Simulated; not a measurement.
# Timings for CH3FMgO: r²SCAN, CCSD(T) and more

CH3FMgO has 7 atoms, and is taken here as neutral and with spin multiplicity 1. A run at the CCSD(T)/def2-TZVP level (143 basis functions) needed 76 s, on 1 thread of an AMD EPYC (Zen 3). Every run below took under five minutes.

Neighbour distances include: Mg–F 1.78 Å, Mg–O 1.92 Å, Mg–C 2.41 Å, C–O 1.22 Å. Single points, computed with an electronic-structure code. Each one ran with 1 thread of an AMD EPYC (Zen 3).
- r²SCAN-D4 (def2-SVP, 75 functions; no search from other starts): 4.2 s; energy −414.71496 hartree
- HF (STO-3G, 27 functions): 0.67 s; energy −408.11184 hartree

No ratio is drawn from the two times, since the runs differ in settings.

Another geometry was used too. Neighbour distances include: Mg–F 1.97 Å, Mg–O 1.96 Å, Mg–C 2.50 Å, C–O 1.27 Å. Single point, run with an electronic-structure code. Settings: def2-TZVP (143 functions). CCSD(T) (4 frozen orbitals) took 76 s on 1 thread of an AMD EPYC (Zen 3). Result: energy −414.55187 hartree, correlation energy −0.90223 hartree.

The CCSD(T)/def2-TZVP run was launched with `dft run input.yaml --threads 1 --pin off --max-ram 2610MiB --events-out events.jsonl --progress --plain --runs-dir runs`.

Times are wall-clock times, each measured once on a shared host, where other jobs can slow it. The program was a development build of December 2026, and later builds may differ in speed. Unless noted, its times include a search for a lower state from other starts. Results belong to these settings; their convergence is not shown here.
